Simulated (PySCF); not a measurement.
The cost of calculations on C6H6O3

C6H6O3 (SMILES C#CC1COC1C(=O)O) has 15 atoms, and is taken here as neutral and with spin multiplicity 1. A TDDFT calculation at the PBE0/def2-SVPD level (237 basis functions) needed 46 s in PySCF, on 1 thread of an Intel Xeon Platinum 8375C (Ice Lake).

Neighbour distances: C–O 1.20 to 1.43 Å, C–C 1.20 to 1.54 Å, O–H 0.97 Å, C–H 1.05 to 1.10 Å. TDDFT calculations with polarisability, run with PySCF 2.14.0 (with in-house routines). Settings: density fitting. Hardware for each run: 1 thread of an Intel Xeon Platinum 8375C (Ice Lake).

Method   Basis                      Lowest singlet excitation (eV)  HOMO–LUMO gap (eV)  Wall time  Notes
HCTH407  6-31G-J (132 functions)    4.47                            4.29                14 s       1 singlet and 2 triplets; continuum solvent, dimethylsulfoxide
PBE0     def2-SVPD (237 functions)  5.20                            6.97                46 s       6 singlets and 2 triplets; also fields on a grid

No cost ratio is given, since the runs differ in settings.

Each time is the wall time of a single run on a shared host, where other jobs can slow it. The results hold for the settings shown, and need not be converged.
